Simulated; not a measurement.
AlGeHO: results and run times by method

AlGeHO has 4 atoms, and is taken here as neutral and with spin multiplicity 1. A run at the CCSD(T)/cc-pVDZ level (64 basis functions) needed 1.1 s, on 1 thread of an Arm Neoverse V1. Every run below took under a minute.

Neighbour distances: Al–Ge 2.42 Å, Al–O 1.65 Å, O–H 0.95 Å. Single points, computed with an electronic-structure code. Settings: cc-pVDZ (64 functions). Each one ran with 1 thread of an Arm Neoverse V1.

Method         Energy (hartree)  Correlation energy (hartree)  Dipole (D)  Wall time  Notes
PBE            −2394.69274       –                             –           15 s       unrestricted
r²SCAN         −2395.14840       –                             3.24        37 s       unrestricted; also forces
HF             −2392.71031       –                             –           4.3 s      unrestricted
B3LYP          −2395.28828       –                             –           14 s       unrestricted
r²SCANh        −2395.13456       –                             –           29 s       unrestricted
ωB97X-V        −2394.94899       –                             –           36 s       unrestricted
B2PLYP         −2394.62171       –                             –           11 s       20 frozen orbitals; unrestricted
RPA@PBE        −2393.16730       −0.49153                      –           22 s       20 frozen orbitals; unrestricted
MRCISD+Q(8,8)  −2393.01920       –                             –           32 s       frozen core
CCSD(T)        −2393.01862       −0.34405                      –           1.1 s      20 frozen orbitals; no search from other starts

No ratio to PBE is drawn for the higher levels, because of different settings or searches for a lower state. ⟨S²⟩ of the unrestricted determinant reaches 1.02, against 0.00 for a pure spin state.

The CCSD(T) run was launched with:
    dft run in.yaml --threads 1 --pin off --events-out ev --progress --plain --max-ram 2393MiB

Times are wall-clock times, each measured once on a shared host, where other jobs can slow it. The program was a development build of December 2026, and later builds may differ in speed. Unless noted, its times include a search for a lower state from other starts. Results belong to these settings; their convergence is not shown here.
